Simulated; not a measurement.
# The cost of calculations on Mg7O8

The system is a supercell of composition Mg7O8. A run at the r²SCAN level (15 atoms, 5×5×5 k mesh) needed 53 s, on 2 threads of an Arm Neoverse V2, building on an earlier run. Every run below took under five minutes.

Cell: 15 atoms, edges of 5.982 Å, angles of 60°, 10.09 Å³ per atom. Single point with forces, stress, DOS, Bader charges, populations and fields on a grid, run with an electronic-structure code. Settings: plane waves to 420 eV with PAW; a 5×5×5 k mesh; spin-polarised; started from an earlier run. PBE took 60 s on 2 threads of an AMD EPYC 7R43 (Zen 3). Result: no gap, pressure 1.2 GPa, largest force 0.718 eV/Å, net moment 2.00 μB.

The forces show that the atoms are well away from equilibrium.

Another structure of this composition: 15 atoms, edges of 6.008 Å, angles of 60°, 10.22 Å³ per atom. Single point with forces, stress, DOS, Bader charges, populations and fields on a grid, computed with an electronic-structure code. Settings: plane waves to 500 eV with PAW; a 5×5×5 k mesh; spin-polarised; started from an earlier run. r²SCAN took 53 s on 2 threads of an Arm Neoverse V2. Result: no gap, pressure −5.8 GPa, largest force 1.222 eV/Å, net moment 1.99 μB.

The forces show that the atoms are well away from equilibrium.

The r²SCAN run was launched with `dft run input.yaml --threads 2 --pin off --max-ram 5120MiB --backend cpu --events-out ev --progress --plain --runs-dir out`.

Each time is the wall time of a single run on a host shared with other jobs, which makes it rough. The times of the program are those of a development build of December 2026. The results hold for the settings shown, and need not be converged.
